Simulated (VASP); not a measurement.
ScGa2As3: results and run times by method

The system is a crystal of composition ScGa2As3. A run at the r²SCAN level (6 atoms, 8×8×8 k mesh) took 54 min in VASP, with 1 MPI rank on an AMD EPYC (Zen 5).

Cell: 6 atoms, space group Imm2, edges of 7.242 Å, angles of 147.1°, 59.8° and 131.6°, 25.51 Å³ per atom. Single points with forces and stress, computed with VASP 6.6.1. Settings: an 8×8×8 k mesh; no spin polarisation. Hardware for each run: 1 MPI rank on an AMD EPYC (Zen 5).

Method  Basis                          Gap (eV)  Pressure (GPa)  Largest force (eV/Å)  Wall time  Notes
PBE     PAW (As, Ga_d, Sc_sv), 500 eV  1.12      0.2             0.006                 13 min     also fields on a grid
r²SCAN  PAW (As, Ga_d, Sc_sv), 550 eV  1.44      −1.8            0.129                 54 min

No ratio is drawn from the two times, since the runs differ in settings. The time of r²SCAN includes a first step with PBE, which took 12 min.

Each step of the r²SCAN run was launched with:
    mpirun -np 1 vasp_std > vasp.out

Times are wall-clock times, each measured once on a host shared with other jobs, which makes it rough. Gaps are read on the k mesh, which can miss the band edges. The results hold for the settings shown, and need not be converged.
